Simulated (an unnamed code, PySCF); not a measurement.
# Si2PNH8 at 8 levels of theory: results, times and hardware

Si2PNH8 (SMILES N[SiH2]P[SiH3]) has 12 atoms, and is taken here as neutral and with spin multiplicity 1. A run at the MP2/def2-TZVPP level (269 basis functions) finished in the unnamed code, on 1 thread of an Arm Neoverse V2.

Neighbour distances include: Si–P 2.26 to 2.28 Å, Si–N 1.73 Å, P–H 1.43 Å, Si–H 1.49 to 1.50 Å. NMR calculations, run with PySCF 2.14.0 (with in-house routines). Settings: pcSseg-2 (277 functions); density fitting. Each run used 1 thread of an Arm Neoverse V1.

| Method | Mean H shielding (ppm) | HOMO–LUMO gap (eV) | Wall time |
| --- | --- | --- | --- |
| KT2 | 28.02 | 4.89 | 43 s |
| PBE | 27.99 | 4.93 | 44 s |
| B3LYP | 28.35 | 6.43 | 36 s |
| BHandHLYP | 28.50 | 8.60 | 34 s |
| PBE0 | 28.15 | 6.88 | 34 s |

At the same numerical settings on the same kind of machine, PBE0 took about 0.76 times as long as PBE. A ratio under one can come from fewer iterations or a quieter host.

Another geometry was used too. Neighbour distances include: Si–P 2.27 to 2.29 Å, Si–N 1.74 Å, P–H 1.43 Å, Si–H 1.49 Å. Single points, run with the unnamed code. Each one ran with 1 thread of an Arm Neoverse V2.

| Method | Basis | Energy (hartree) | Correlation energy (hartree) | Notes |
| --- | --- | --- | --- | --- |
| MP2 | def2-TZVPP (269 functions) | −978.43511 | −0.62804 | 16 frozen orbitals |
| CCSD(T) | def2-SVP (108 functions) | −977.98941 | −0.57963 | 16 frozen orbitals |

Another geometry was used too. Neighbour distances include: Si–P 2.22 to 2.25 Å, Si–N 1.72 Å, P–H 1.38 Å, Si–H 1.46 to 1.47 Å. Single point, run with the unnamed code. Settings: def2-SVP (108 functions); no search from other starts. r²SCAN-D4 result: energy −979.48288 hartree.

The MP2/def2-TZVPP run was launched with `dft run input.yaml --threads 1 --pin off --max-ram 2610MiB --events-out events.jsonl --progress --plain --runs-dir runs`.

Times are wall-clock times, each measured once on a host shared with other jobs, which makes it rough. The unnamed code was a development build of December 2026. Results belong to these settings; their convergence is not shown here.
